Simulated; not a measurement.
# C2H4FO at 6 levels of theory: results, times and hardware

C2H4FO has 8 atoms, and is taken here with a charge of −1 and with spin multiplicity 1. A run at the CCSD(T)/def2-TZVPPD level (222 basis functions) took 57 s, on 4 threads of an Arm Neoverse V2. Every run below took under a minute.

Neighbour distances: C–O 1.24 Å, C–C 1.40 Å, F–H 1.02 Å, C–H 1.09 to 1.12 Å. No bond of normal length joins HF and C2H3O, which come within 1.63 Å. Single points, run with an electronic-structure code. Settings: def2-TZVPPD (222 functions). Hardware for each run: 4 threads of an Arm Neoverse V2.
- PBE-D4: 1.0 s; energy −253.56158 hartree
- r²SCAN-D4: 2.0 s; energy −253.70272 hartree
- B3LYP-D4: 1.5 s; energy −253.84536 hartree
- PBE0-D4: 1.4 s; energy −253.55728 hartree, HOMO–LUMO gap 5.38 eV
- ωB97M-V: 4.2 s; energy −253.73610 hartree
- CCSD(T) (4 frozen orbitals): 57 s; energy −253.37678 hartree, correlation energy −0.91622 hartree

With matching settings and hardware, r²SCAN-D4 took about 2.0 times as long as PBE-D4, ωB97M-V about 4.2 times and CCSD(T) about 57 times.

The CCSD(T) run was launched with `dft run in.yaml --threads 4 --pin off --events-out ev --progress --plain --max-ram 9574MiB`.

Each time is the wall time of a single run on a shared host, where other jobs can slow it. The program was a development build of December 2026, and later builds may differ in speed. Unless noted, its times include a search for a lower state from other starts. The results hold for the settings shown, and need not be converged.
